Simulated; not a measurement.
# Timings for CH7B2N: HF and r²SCAN

CH7B2N (SMILES B[CH]B[NH3+]) has 11 atoms, and is taken here with a charge of +1 and with spin multiplicity 2. A run at the r²SCAN-D4/def2-SVP level (91 basis functions) took 2.1 s, on 2 threads of an Intel Xeon Platinum 8259CL (Cascade Lake). Every run below took under ten seconds.

Neighbour distances include: B–N 1.56 Å, B–C 1.49 to 1.50 Å, N–H 1.02 Å, C–H 1.09 Å. Single points, run with an electronic-structure code. Settings: unrestricted. Each run used 2 threads of an Intel Xeon Platinum 8259CL (Cascade Lake).
- r²SCAN-D4 (def2-SVP, 91 functions; no search from other starts): 2.1 s; energy −146.25918 hartree
- HF (STO-3G, 27 functions): 0.24 s; energy −143.77050 hartree

No ratio is drawn from the two times, since the runs differ in settings.

The r²SCAN-D4/def2-SVP run was launched with `dft run input.yaml --threads 2 --pin off --max-ram 4350MiB --events-out events.jsonl --progress --plain --runs-dir runs`.

Times are wall-clock times, each measured once on a host shared with other jobs, which makes it rough. The times of the program are those of a development build of December 2026. Unless noted, its times include a search for a lower state from other starts. Results belong to these settings; their convergence is not shown here.
